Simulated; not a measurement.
# What PBE and CCSD(T) cost for HgO2

HgO2 has 3 atoms, and is taken here with a charge of −1 and with spin multiplicity 2. A run at the CCSD(T)/def2-TZVPPD level (142 basis functions) finished in 45 s, on 4 threads of an Arm Neoverse V1, building on an earlier run. Every run below took under a minute.

Neighbour distances: Hg–O 1.93 Å. Single points, computed with an electronic-structure code. Settings: unrestricted; no search from other starts; core potential. Each one ran with 4 threads of an Arm Neoverse V1.

| Method | Basis | Energy (hartree) | Correlation energy (hartree) | Wall time | Notes |
| --- | --- | --- | --- | --- | --- |
| PBE-D4 | def2-TZVPD (126 functions) | −303.83966 | – | 6.0 s | started from an earlier run |
| revPBE-D4 | def2-TZVPD (126 functions) | −303.99241 | – | 6.0 s | started from an earlier run |
| r²SCAN-D4 | def2-TZVPD (126 functions) | −303.93673 | – | 8.0 s | started from an earlier run |
| HF | def2-TZVPD (126 functions) | −302.18578 | – | 2.9 s | started from an earlier run |
| B3LYP-D4 | def2-TZVPD (126 functions) | −303.99061 | – | 8.5 s | started from an earlier run |
| CAM-B3LYP-D4 | def2-TZVPD (126 functions) | −303.83572 | – | 12 s | started from an earlier run |
| PBE0 | def2-TZVPP (121 functions) | −303.75474 | – | 8.5 s |  |
| MP2 | def2-TZVPD (126 functions) | −303.08123 | −0.89545 | 3.6 s | 2 frozen orbitals; started from an earlier run |
| RPA@PBE | def2-TZVPD (126 functions) | −303.46475 | −1.38166 | 4.7 s | 2 frozen orbitals; started from an earlier run |
| CCSD(T) | def2-TZVPPD (142 functions) | −303.34129 | −1.15399 | 45 s | 2 frozen orbitals; started from an earlier run |

No ratio to PBE-D4/def2-TZVPD is drawn for the higher levels, because of different settings or a start from an earlier run. The highest filled level lies above zero in at least one run, where the extra charge is then held only by the finite basis. ⟨S²⟩ of the unrestricted determinant reaches 1.39, against 0.75 for a pure spin state. The T1 diagnostic reaches 0.078, so coupled cluster is less dependable here than usual.

The CCSD(T)/def2-TZVPPD run was launched with `dft run in.yaml --threads 4 --pin off --events-out ev --progress --plain --max-ram 3916MiB`.

Times are wall-clock times, each measured once on a shared host, where other jobs can slow it. The program was a development build of December 2026, and later builds may differ in speed. The results hold for the settings shown, and need not be converged.
